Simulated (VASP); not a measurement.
# Li3Cu: results and run times by method

The system is a crystal of composition Li3Cu. A run at the r²SCAN level (4 atoms, 8×8×8 k mesh) took 3.2 min in VASP, with 1 MPI rank on an Intel Xeon Platinum 8559C (Emerald Rapids). Every run below took under five minutes.

Cell: 4 atoms, space group I4/mmm, edges of 4.593 Å, angles of 127.7°, 127.7° and 77.1°, 14.71 Å³ per atom. Single points with forces and stress, computed with VASP 6.6.1. Settings: plane waves to 520 eV with PAW (Cu, Li_sv); no spin polarisation.

| Method | k mesh | Gap (eV) | Wall time | Hardware |
| --- | --- | --- | --- | --- |
| PBE | 6×6×6 | none | 35 s | 1 MPI rank, Intel Xeon 6975P-C (Granite Rapids) |
| PBEsol | 10×10×10 | none | 4.7 min | 1 MPI rank, AMD EPYC 7R43 (Zen 3) |
| r²SCAN | 8×8×8 | none | 3.2 min | 1 MPI rank, Intel Xeon Platinum 8559C (Emerald Rapids) |

No ratio to PBE is drawn for r²SCAN, since the runs differ in hardware and settings. The time of r²SCAN includes a first step with PBE, which took 47 s.

Each step of the r²SCAN run was launched with `mpirun -np 1 vasp_std > vasp.out`.

Times are wall-clock times, each measured once on a shared host, where other jobs can slow it. Results belong to these settings; their convergence is not shown here.
